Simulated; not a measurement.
What PBE and r²SCAN cost for Cd3Te5

The system is a crystal of composition Cd3Te5. A run at the r²SCAN level (8 atoms, 8×8×2 k mesh) finished in 3.0 min, on 1 thread of an Arm Neoverse V2.

Cell: 8 atoms, space group P-4m2, edges of 4.517, 4.517 and 14.990 Å, angles of 90°, 38.23 Å³ per atom. Single points with forces and stress, run with an electronic-structure code. Settings: no spin polarisation. Each run used 1 thread of an Arm Neoverse V2.

Method  Basis        k mesh  Gap (eV)  Pressure (GPa)  Largest force (eV/Å)  Wall time
PBE     PAW, 420 eV  6×6×2   none      0.1             0.011                 51 s
r²SCAN  PAW, 500 eV  8×8×2   none      −0.9            0.157                 3.0 min

No cost ratio is given, since the runs differ in settings.

The r²SCAN run was launched with:
    dft run input.yaml --threads 1 --pin off --max-ram 2560MiB --backend cpu --events-out ev --progress --plain --runs-dir out

Times are wall-clock times, each measured once on a shared host, where other jobs can slow it. The program was a development build of December 2026, and later builds may differ in speed. Results belong to these settings; their convergence is not shown here.
